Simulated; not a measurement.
# AgB2GeH: results and run times by method

AgB2GeH (SMILES [BH]1[B]2[Ag-][Ge+]12) has 5 atoms, and is taken here as neutral and with spin multiplicity 1. A run at the CCSD(T)/def2-TZVP level (156 basis functions) needed 4.3 min, on 2 threads of an AMD EPYC (Zen 3). Every run below took under five minutes.

Neighbour distances include: Ag–Ge 2.77 Å, Ag–B 2.11 Å, B–Ge 1.99 to 2.26 Å, B–B 1.49 Å. Single points, computed with an electronic-structure code. Settings: core potential. Each run used 2 threads of an AMD EPYC (Zen 3).

| Method | Basis | Energy (hartree) | Correlation energy (hartree) | HOMO–LUMO gap (eV) | Dipole (D) | Wall time | Notes |
| --- | --- | --- | --- | --- | --- | --- | --- |
| PBE0 | def2-TZVPD (177 functions) | −2273.89673 | – | 3.02 | 4.33 | 20 s | also forces |
| CCSD(T) | def2-TZVP (156 functions) | −2272.29060 | −0.94642 | – | – | 4.3 min | 11 frozen orbitals |

No ratio is drawn from the two times, since the runs differ in settings.

Another geometry was used too. Neighbour distances include: Ag–Ge 2.57 Å, Ag–B 2.09 Å, B–Ge 2.02 to 2.23 Å, B–B 1.48 Å. Single point, computed with an electronic-structure code. Settings: def2-SVP (96 functions); no search from other starts; core potential. r²SCAN-D4 took 5.1 s on 2 threads of an AMD EPYC (Zen 3). Result: energy −2273.89269 hartree.

The CCSD(T)/def2-TZVP run was launched with `dft run input.yaml --threads 2 --pin off --max-ram 4350MiB --events-out events.jsonl --progress --plain --runs-dir runs`.

Each time is the wall time of a single run on a shared host, where other jobs can slow it. The times of the program are those of a development build of December 2026. Unless noted, its times include a search for a lower state from other starts. Results belong to these settings; their convergence is not shown here.
